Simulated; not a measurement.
Timings for B3PH10: PBE, PBE0 and more

B3PH10 has 14 atoms, and is taken here as neutral and with spin multiplicity 3, which need not be its ground state. A run at the PBE0-D4/def2-TZVP level (190 basis functions) needed 11 s, on 4 threads of an Arm Neoverse V2.

Neighbour distances: B–P 1.95 Å, B–B 1.76 to 1.85 Å, P–H 1.41 to 1.42 Å, B–H 1.21 to 1.36 Å. Single points, run with an electronic-structure code. Settings: def2-TZVP (190 functions); unrestricted; no search from other starts. Each one ran with 4 threads of an Arm Neoverse V2.

Method     Energy (hartree)  Wall time  Notes
PBE-D4     −421.38700        3.5 s      started from an earlier run
r²SCAN-D4  −421.59630        8.0 s      started from an earlier run
PBE0-D4    −421.43198        11 s

No ratio to PBE-D4 is drawn for r²SCAN-D4 or PBE0-D4, because of different settings or a start from an earlier run.

The PBE0-D4 run was launched with:
    dft run in.yaml --threads 4 --pin off --events-out ev --progress --plain --max-ram 3916MiB

Times are wall-clock times, each measured once on a shared host, where other jobs can slow it. The program was a development build of December 2026, and later builds may differ in speed. Results belong to these settings; their convergence is not shown here.
